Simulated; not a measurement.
# Zn5O2 at 2 levels of theory: results, times and hardware

The system is a crystal of composition Zn5O2. A run at the r²SCAN level (7 atoms, 12×12×12 k mesh) needed 2.5 min, on 1 thread of an Intel Xeon Platinum 8259CL (Cascade Lake). Every run below took under five minutes.

Cell: 7 atoms, space group R-3m, edges of 11.515 Å, angles of 15°, 12.78 Å³ per atom. Single points with forces and stress, run with an electronic-structure code. Settings: a 12×12×12 k mesh; no spin polarisation. Each one ran with 1 thread of an Intel Xeon Platinum 8259CL (Cascade Lake).

| Method | Basis | Gap (eV) | Pressure (GPa) | Largest force (eV/Å) | Wall time | Notes |
| --- | --- | --- | --- | --- | --- | --- |
| PBE | PAW, 420 eV | none | 0.0 | 0.002 | 3.7 min | also bands on a path, DOS, Bader charges, populations and fields on a grid |
| r²SCAN | PAW, 500 eV | none | −5.2 | 0.198 | 2.5 min |  |

No ratio is drawn from the two times, since the runs differ in settings.

The r²SCAN run was launched with `dft run input.yaml --threads 1 --pin off --max-ram 2560MiB --backend cpu --events-out ev --progress --plain --runs-dir out`.

Each time is the wall time of a single run on a host shared with other jobs, which makes it rough. The times of the program are those of a development build of December 2026. Results belong to these settings; their convergence is not shown here.
